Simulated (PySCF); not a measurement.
# TlH3O3 at 3 levels of theory: results, times and hardware

TlH3O3 has 7 atoms, and is taken here as neutral and with spin multiplicity 1. A run at the TPSS level (83 basis functions) took 8.7 s in PySCF, on 2 threads of an AMD EPYC 7R43 (Zen 3), building on an earlier run. Every run below took under ten seconds.

Neighbour distances: Tl–O 2.08 to 2.11 Å, O–H 0.97 Å. Single points with forces, run with PySCF 2.14.0. Settings: Tl def2-SVP with ECP60, O def2-SVP, H def2-SVP (83 functions); density fitting; started from an earlier run. Each run used 2 threads of an AMD EPYC 7R43 (Zen 3).

| Method | Energy (hartree) | HOMO–LUMO gap (eV) | Dipole (D) | Wall time |
| --- | --- | --- | --- | --- |
| BLYP | −399.70780 | 2.76 | 2.55 | 6.0 s |
| BP86 | −399.92029 | 2.82 | 2.60 | 6.2 s |
| TPSS | −399.74001 | 3.04 | 2.59 | 8.7 s |

No ratio to BLYP is drawn for TPSS, because of a start from an earlier run.

The TPSS run was launched with `OMP_NUM_THREADS=2 python run.py`.

Times are wall-clock times, each measured once on a shared host, where other jobs can slow it. Results belong to these settings; their convergence is not shown here.
